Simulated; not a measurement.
# What PBE and CCSD(T) cost for CH5FSeSi

CH5FSeSi (SMILES FC([SiH3])[SeH]) has 9 atoms, and is taken here as neutral and with spin multiplicity 1. A run at the CCSD(T)/def2-TZVPP level (222 basis functions) finished in 2.1 min, on 4 threads of an Arm Neoverse V1.

Neighbour distances include: C–Se 1.94 Å, Si–C 1.90 Å, C–F 1.38 Å, Se–H 1.47 Å. Single points, computed with an electronic-structure code. Each one ran with 4 threads of an Arm Neoverse V1.

| Method | Basis | Energy (hartree) | Correlation energy (hartree) | HOMO–LUMO gap (eV) | Dipole (D) | Wall time | Notes |
| --- | --- | --- | --- | --- | --- | --- | --- |
| PBE-D4 | def2-TZVPP (222 functions) | −2831.39281 | – | 4.69 | 1.19 | 2.2 s | also forces |
| r²SCAN-D4 | def2-TZVPP (222 functions) | −2831.94653 | – | 5.22 | 1.29 | 4.2 s | also forces |
| PBE0-D4 | def2-TZVPP (222 functions) | −2831.50300 | – | 6.71 | – | 2.9 s |  |
| ωB97M-V | def2-TZVPP (222 functions) | −2831.83954 | – | 10.69 | 1.37 | 11 s | also forces |
| ωB97X-V | def2-TZVPP (222 functions) | −2831.73883 | – | 11.08 | – | 7.0 s |  |
| B2PLYP | def2-TZVPP (222 functions) | −2831.45639 | – | – | – | 5.0 s | 16 frozen orbitals |
| MP2 | def2-QZVPP (423 functions) | −2830.27481 | −1.17265 | – | – | 20 s | 16 frozen orbitals |
| CCSD(T) | def2-TZVPP (222 functions) | −2829.93112 | −0.89174 | – | – | 2.1 min | 16 frozen orbitals |

With matching settings and hardware, r²SCAN-D4/def2-TZVPP took about 1.9 times as long as PBE-D4/def2-TZVPP, and ωB97M-V/def2-TZVPP about 4.9 times. No ratio to PBE-D4/def2-TZVPP is drawn for the other higher levels, since the runs differ in settings.

The CCSD(T)/def2-TZVPP run was launched with `dft run in.yaml --threads 4 --pin off --events-out ev --progress --plain --max-ram 10444MiB`.

Times are wall-clock times, each measured once on a host shared with other jobs, which makes it rough. The program was a development build of December 2026, and later builds may differ in speed. Unless noted, its times include a search for a lower state from other starts. The results hold for the settings shown, and need not be converged.
